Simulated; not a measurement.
# Timings for C7B: PBE, PBE0 and more

C7B has 8 atoms, and is taken here with a charge of −1 and with spin multiplicity 1. A run at the PBE0-D4/def2-TZVPD level (296 basis functions) took 5.0 s, on 4 threads of an Arm Neoverse V2. Every run below took under ten seconds.

Neighbour distances: C–C 1.29 to 1.36 Å, B–C 1.45 to 1.94 Å. Single points, run with an electronic-structure code. Settings: def2-TZVPD (296 functions); no search from other starts. Each run used 4 threads of an Arm Neoverse V2.

| Method | Energy (hartree) | HOMO–LUMO gap (eV) | Wall time | Notes |
| --- | --- | --- | --- | --- |
| PBE-D4 | −291.06398 | 0.95 | 3.4 s | started from an earlier run |
| HF | −289.50910 | 6.35 | 8.5 s | started from an earlier run |
| PBE0-D4 | −291.05159 | 2.53 | 5.0 s |  |

No ratio to PBE-D4 is drawn for PBE0-D4, since the runs differ in settings. The highest filled level lies above zero in at least one run, where the extra charge is then held only by the finite basis.

The PBE0-D4 run was launched with `dft run in.yaml --threads 4 --pin off --events-out ev --progress --plain --max-ram 4787MiB`.

Times are wall-clock times, each measured once on a shared host, where other jobs can slow it. The program was a development build of December 2026, and later builds may differ in speed. The results hold for the settings shown, and need not be converged.
